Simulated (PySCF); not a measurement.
# C7H7NS2 at 2 levels of theory: results, times and hardware

C7H7NS2 (SMILES CSc1csc2cc[nH]c12) has 17 atoms, and is taken here as neutral and with spin multiplicity 1. An NMR calculation at the PBE0/pcSseg-1 level (219 basis functions) needed 71 s in PySCF, on 1 thread of an Arm Neoverse N1. Every run below took under five minutes.

Neighbour distances include: C–S 1.73 to 1.81 Å, C–N 1.36 to 1.37 Å, C–C 1.36 to 1.42 Å, N–H 1.01 Å. NMR calculation with field gradients, run with PySCF 2.14.0 (with in-house routines). Settings: pcSseg-1 (219 functions); density fitting. PBE0 took 71 s on 1 thread of an Arm Neoverse N1. Result: mean C shielding 78.1 ppm, mean H shielding 26.72 ppm, HOMO–LUMO gap 5.53 eV.

Another geometry was used too. Neighbour distances include: C–S 1.73 to 1.80 Å, C–N 1.37 Å, C–C 1.37 to 1.43 Å, N–H 1.01 Å. TDDFT calculation with polarisability, run with PySCF 2.14.0 (with in-house routines). Settings: def2-SVPD (270 functions); density fitting; continuum solvent, chloroform. ωB97X-D (6 singlets) took 69 s on 1 thread of an Arm Neoverse V1. Result: lowest singlet excitation 4.96 eV, HOMO–LUMO gap 8.79 eV.

Times are wall-clock times, each measured once on a shared host, where other jobs can slow it. Results belong to these settings; their convergence is not shown here.
